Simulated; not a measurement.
# What PBE0 and CCSD(T) cost for CuSi2HCl

CuSi2HCl has 5 atoms, and is taken here with a charge of +1 and with spin multiplicity 1. A run at the CCSD(T)/def2-TZVP level (162 basis functions) needed 52 s, on 2 threads of an Intel Xeon Platinum 8259CL (Cascade Lake).

Neighbour distances: Cu–Si 2.23 Å, Si–Cl 2.24 to 2.39 Å, Si–Si 2.38 Å, Si–H 1.50 Å. Single points, computed with an electronic-structure code. Each run used 2 threads of an Intel Xeon Platinum 8259CL (Cascade Lake).

| Method | Basis | Energy (hartree) | Correlation energy (hartree) | HOMO–LUMO gap (eV) | Wall time | Notes |
| --- | --- | --- | --- | --- | --- | --- |
| PBE0 | def2-TZVPD (189 functions) | −2679.44335 | – | 3.50 | 8.4 s | also forces |
| CCSD(T) | def2-TZVP (162 functions) | −2677.70025 | −1.02988 | – | 52 s | 20 frozen orbitals |

No cost ratio is given, since the runs differ in settings.

The CCSD(T)/def2-TZVP run was launched with `dft run input.yaml --threads 2 --pin off --max-ram 4350MiB --events-out events.jsonl --progress --plain --runs-dir runs`.

Each time is the wall time of a single run on a host shared with other jobs, which makes it rough. The program was a development build of December 2026, and later builds may differ in speed. Unless noted, its times include a search for a lower state from other starts. Results belong to these settings; their convergence is not shown here.
